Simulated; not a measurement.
# VSi23O48 at 2 levels of theory: results, times and hardware

The system is a supercell of composition VSi23O48 with a charge of +1 per cell. A run at the HSE06 level (72 atoms, 1×1×1 shifted k mesh) needed 2.7 min, on 7 threads of an Arm Neoverse V2.

Starting cell: 72 atoms, edges of 8.389, 8.389 and 8.036 Å, angles of 90°, 7.85 Å³ per atom. Relaxation of the atoms, run with an electronic-structure code. Further output: populations. Settings: plane waves to 420 eV with PAW; a 1×1×1 shifted k mesh; no spin polarisation; symmetry off. PBEsol took 20 s on 7 threads of an Arm Neoverse V2. Result: gap 0.48 eV.

Cell: 72 atoms, edges of 8.389, 8.389 and 8.036 Å, angles of 90°, 7.85 Å³ per atom. Its atoms' positions may differ from those above. Single point with forces, populations and analysis of states, computed with an electronic-structure code. Settings: plane waves to 420 eV with PAW; a 1×1×1 shifted k mesh; no spin polarisation; symmetry off. HSE06 took 2.7 min on 7 threads of an Arm Neoverse V2. Result: gap 2.07 eV, largest force 0.414 eV/Å.

The HSE06 run was launched with `dft run in.yaml --threads 7 --pin off --max-ram 13300MiB --runs-dir r --events-out ev --progress --plain`.

Each time is the wall time of a single run on a host shared with other jobs, which makes it rough. The times of the program are those of a development build of December 2026. Gaps lie between the cell's highest filled and lowest empty level on the k mesh. The 1×1×1 mesh is coarse, and a denser one would cost more. The results hold for the settings shown, and need not be converged.
